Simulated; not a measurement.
# What BLYP and CCSD(T) cost for TiH3O3Br

TiH3O3Br (SMILES [OH][Ti]([OH])([OH])[Br]) has 8 atoms, and is taken here as neutral and with spin multiplicity 1. A run at the CCSD(T)/def2-TZVPP level (247 basis functions) needed 4.3 min, on 8 threads of an Arm Neoverse V1.

Neighbour distances: Ti–Br 2.38 Å, Ti–O 1.78 Å, O–H 0.96 Å. Single points, run with an electronic-structure code. Hardware for each run: 8 threads of an Arm Neoverse V1.

| Method | Basis | Energy (hartree) | Correlation energy (hartree) | HOMO–LUMO gap (eV) | Dipole (D) | Wall time | Notes |
| --- | --- | --- | --- | --- | --- | --- | --- |
| BLYP-D4 | def2-TZVPP (247 functions) | −3651.50706 | – | 3.79 | – | 1.8 s |  |
| revPBE-D4 | def2-TZVPP (247 functions) | −3651.08766 | – | 3.88 | – | 1.8 s |  |
| B97M-V | def2-TZVPP (247 functions) | −3650.70979 | – | 4.32 | – | 7.5 s |  |
| r²SCAN-D4 | def2-TZVPP (247 functions) | −3651.31637 | – | 4.27 | 2.81 | 4.1 s | also forces |
| HSE06-D4 | def2-TZVPP (247 functions) | −3650.69990 | – | 5.34 | – | 3.1 s |  |
| LC-ωPBE | def2-TZVPP (247 functions) | −3650.77372 | – | 11.00 | – | 2.4 s |  |
| PBE0-D4 | def2-TZVPP (247 functions) | −3650.71376 | – | 6.12 | – | 2.7 s |  |
| B2PLYP | def2-TZVPP (247 functions) | −3650.76797 | – | – | – | 7.0 s | 17 frozen orbitals |
| MP2 | def2-QZVPP (443 functions) | −3649.41646 | −1.85078 | – | – | 16 s | 17 frozen orbitals |
| RPA@PBE | def2-TZVPP (247 functions) | −3649.54096 | −2.17351 | – | – | 6.0 s | 17 frozen orbitals |
| CCSD(T) | def2-TZVPP (247 functions) | −3648.99460 | −1.50392 | – | – | 4.3 min | 17 frozen orbitals |

At the same numerical settings on the same kind of machine, B2PLYP/def2-TZVPP took about 3.9 times as long as BLYP-D4/def2-TZVPP, RPA@PBE/def2-TZVPP about 3.3 times and CCSD(T)/def2-TZVPP about 140 times. No ratio to BLYP-D4/def2-TZVPP is drawn for r²SCAN-D4/def2-TZVPP or MP2/def2-QZVPP, since the runs differ in settings.

The CCSD(T)/def2-TZVPP run was launched with `dft run in.yaml --threads 8 --pin off --events-out ev --progress --plain --max-ram 18278MiB`.

Times are wall-clock times, each measured once on a shared host, where other jobs can slow it. The times of the program are those of a development build of December 2026. Unless noted, its times include a search for a lower state from other starts. The results hold for the settings shown, and need not be converged.
